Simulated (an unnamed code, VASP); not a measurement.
# What r²SCAN cost for NaTaCl6

The system is a periodic cell of composition NaTaCl6. A relaxation of cell and atoms at the r²SCAN+rVV10 level (8 atoms, 4×6×4 k mesh) finished in 93 s in the unnamed code, on 4 threads of an Arm Neoverse V2.

Starting cell: 8 atoms, edges of 6.432, 6.426 and 6.956 Å, angles of 62.5°, 90° and 60°, 26.32 Å³ per atom. Relaxation of cell and atoms, computed with the unnamed code. Settings: plane waves to 500 eV with PAW; a 4×6×4 k mesh; no spin polarisation. r²SCAN+rVV10 took 93 s on 4 threads of an Arm Neoverse V2. Result: relaxed volume 25.19 Å³/atom, gap 3.14 eV.

The cell is the same as at the start above. Single point with forces, stress and fields on a grid, computed with VASP 6.6.1. Settings: plane waves to 500 eV with PAW (Cl, Na_pv, Ta_pv); a 4×4×4 k mesh; no spin polarisation; PBEsol. Result: gap 2.83 eV, pressure 0.0 GPa, largest force 0.007 eV/Å.

The r²SCAN+rVV10 run was launched with `dft run input.yaml --threads 4 --pin off --max-ram 4608MiB --backend cpu --events-out ev --progress --plain --runs-dir out`.

Times are wall-clock times, each measured once on a host shared with other jobs, which makes it rough. The times of the unnamed code are those of a development build of December 2026. Gaps are read on the k mesh, which can miss the band edges. The results hold for the settings shown, and need not be converged.
